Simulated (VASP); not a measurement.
# The cost of calculations on MnGe5

The system is a crystal of composition MnGe5. A run at the r²SCAN level (6 atoms, 6×6×6 k mesh) took 35 min in VASP, with 1 MPI rank on an AMD EPYC (Zen 3).

Cell: 6 atoms, space group P6/mmm, edges of 4.909, 4.909 and 5.260 Å, angles of 90°, 90° and 120°, 18.30 Å³ per atom. Single points with forces, stress and populations, run with VASP 6.6.1. Settings: a 6×6×6 k mesh; spin-polarised.

| Method | Basis | Gap (eV) | Pressure (GPa) | Net moment (μB) | Wall time | Hardware | Notes |
| --- | --- | --- | --- | --- | --- | --- | --- |
| PBE | PAW (Ge_d, Mn_pv), 500 eV | none | −0.1 | 3.44 | 3.9 min | 1 MPI rank, Intel Xeon |  |
| r²SCAN | PAW (Ge_d, Mn_pv), 550 eV | none | −0.7 | 3.90 | 35 min | 1 MPI rank, AMD EPYC (Zen 3) | also fields on a grid |

No cost ratio is given, since the runs differ in hardware and settings. The time of r²SCAN includes a first step with PBE, which took 9.4 min.

Each step of the r²SCAN run was launched with `mpirun -np 1 vasp_std > vasp.out`.

Each time is the wall time of a single run on a shared host, where other jobs can slow it. Results belong to these settings; their convergence is not shown here.
